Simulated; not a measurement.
Timings for C5H6BF: MP2 and CCSD(T)

C5H6BF (SMILES CC1=CC=CB1F) has 13 atoms, and is taken here as neutral and with spin multiplicity 3, which need not be its ground state. A run at the CCSD(T)/def2-SVP level (128 basis functions) finished in 2.2 min, on 2 threads of an Intel Xeon Platinum 8259CL (Cascade Lake). Every run below took under five minutes.

Neighbour distances: B–F 1.34 Å, C–C 1.39 to 1.49 Å, B–C 1.55 Å, C–H 1.09 to 1.11 Å. Single points, computed with an electronic-structure code. Settings: unrestricted. Each one ran with 2 threads of an Intel Xeon Platinum 8259CL (Cascade Lake).

Method   Basis                       Energy (hartree)  Correlation energy (hartree)  Wall time  Notes
MP2      def2-TZVPP (301 functions)  −318.18090        −1.09926                      44 s       7 frozen orbitals
CCSD(T)  def2-SVP (128 functions)    −317.69784        −0.97661                      2.2 min    7 frozen orbitals

No cost ratio is given, since the runs differ in settings.

The CCSD(T)/def2-SVP run was launched with:
    dft run input.yaml --threads 2 --pin off --max-ram 5220MiB --events-out events.jsonl --progress --plain --runs-dir runs

Each time is the wall time of a single run on a host shared with other jobs, which makes it rough. The program was a development build of December 2026, and later builds may differ in speed. Unless noted, its times include a search for a lower state from other starts. Results belong to these settings; their convergence is not shown here.
